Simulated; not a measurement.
# Timings for Cd4: PBE, RPA@PBE and more

Cd4 has 4 atoms, and is taken here as neutral and with spin multiplicity 5, which need not be its ground state. A run at the RPA@PBE/def2-TZVP level (160 basis functions) took 12 s, on 4 threads of an Arm Neoverse V1, building on an earlier run. Every run below took under a minute.

Neighbour distances: Cd–Cd 2.74 to 3.02 Å. Single points, computed with an electronic-structure code. Settings: unrestricted; no search from other starts. Each run used 4 threads of an Arm Neoverse V1.

| Method | Basis | Energy (hartree) | Correlation energy (hartree) | Wall time | Notes |
| --- | --- | --- | --- | --- | --- |
| PBE | def2-TZVP (160 functions) | −671.00712 | – | 4.6 s | core potential; started from an earlier run |
| revPBE | def2-TZVP (160 functions) | −671.19792 | – | 4.3 s | core potential; started from an earlier run |
| r²SCAN | def2-TZVP (160 functions) | −671.21790 | – | 12 s | core potential; started from an earlier run |
| HF | STO-3G (108 functions) | −21646.18476 | – | 12 s |  |
| B3LYP | def2-TZVP (160 functions) | −671.21453 | – | 9.0 s | core potential; started from an earlier run |
| CAM-B3LYP | def2-TZVP (160 functions) | −670.84166 | – | 13 s | core potential; started from an earlier run |
| PBE0 | def2-TZVP (160 functions) | −670.96225 | – | 9.5 s | core potential; started from an earlier run |
| B2PLYP | def2-TZVP (160 functions) | −670.39970 | – | 16 s | no frozen orbitals; core potential; started from an earlier run |
| MP2 | def2-TZVP (160 functions) | −669.37894 | −1.96704 | 8.0 s | no frozen orbitals; core potential; started from an earlier run |
| RPA@PBE | def2-TZVP (160 functions) | −669.89305 | −2.56447 | 12 s | no frozen orbitals; core potential; started from an earlier run |

No ratio to PBE/def2-TZVP is drawn for the higher levels, because of a start from an earlier run.

The RPA@PBE/def2-TZVP run was launched with `dft run in.yaml --threads 4 --pin off --events-out ev --progress --plain --max-ram 3916MiB`.

Times are wall-clock times, each measured once on a shared host, where other jobs can slow it. The times of the program are those of a development build of December 2026. The results hold for the settings shown, and need not be converged.
